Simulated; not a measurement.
# What r²SCAN50 and PBE0 cost for C2H7CdN

C2H7CdN has 11 atoms, and is taken here with a charge of +1 and with spin multiplicity 2. A run at the PBE0-D4/x2c-TZVPPall level (270 basis functions) took 32 s, on 4 threads of an Intel Xeon Platinum 8259CL (Cascade Lake).

Neighbour distances include: Cd–N 2.02 Å, Cd–C 2.11 Å, C–C 1.52 Å, N–H 1.01 Å. Single points, run with an electronic-structure code. Settings: unrestricted. Hardware for each run: 4 threads of an Intel Xeon Platinum 8259CL (Cascade Lake).
- PBE0-D4 (x2c-TZVPPall, 270 functions): 32 s; energy −5728.52264 hartree
- r²SCAN50 (def2-SVP, 108 functions; core potential): 20 s; energy −302.35512 hartree

No cost ratio is given, since the runs differ in settings.

The PBE0-D4/x2c-TZVPPall run was launched with `dft run in.yaml --threads 4 --pin off --events-out ev --progress --plain --max-ram 10444MiB`.

Each time is the wall time of a single run on a shared host, where other jobs can slow it. The times of the program are those of a development build of December 2026. Unless noted, its times include a search for a lower state from other starts. Results belong to these settings; their convergence is not shown here.
